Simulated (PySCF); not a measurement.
# The cost of calculations on GdH2OI3

GdH2OI3 has 7 atoms, and is taken here with a charge of −1 and with spin multiplicity 1. A run at the ωB97X level (133 basis functions) needed 19 s in PySCF, on 4 threads of an AMD EPYC (Zen 3), building on an earlier run. Every run below took under a minute.

Neighbour distances: Gd–I 3.12 to 3.17 Å, Gd–O 2.56 Å, O–H 0.98 Å. Single points with forces, run with PySCF 2.14.0. Settings: Gd lcecp-0-SVP with ECP54, I def2-SVP with ECP28, O def2-SVP, H def2-SVP (133 functions); density fitting; 8 f electrons in the core, outside the multiplicity; started from an earlier run. Hardware for each run: 4 threads of an AMD EPYC (Zen 3).

| Method | Energy (hartree) | HOMO–LUMO gap (eV) | Wall time |
| --- | --- | --- | --- |
| PBE | −999.61302 | 3.93 | 14 s |
| ωB97X | −999.86980 | 9.16 | 19 s |

No cost ratio is given, because of a start from an earlier run.

The ωB97X run was launched with `OMP_NUM_THREADS=4 python run.py`.

Each time is the wall time of a single run on a shared host, where other jobs can slow it. The results hold for the settings shown, and need not be converged.
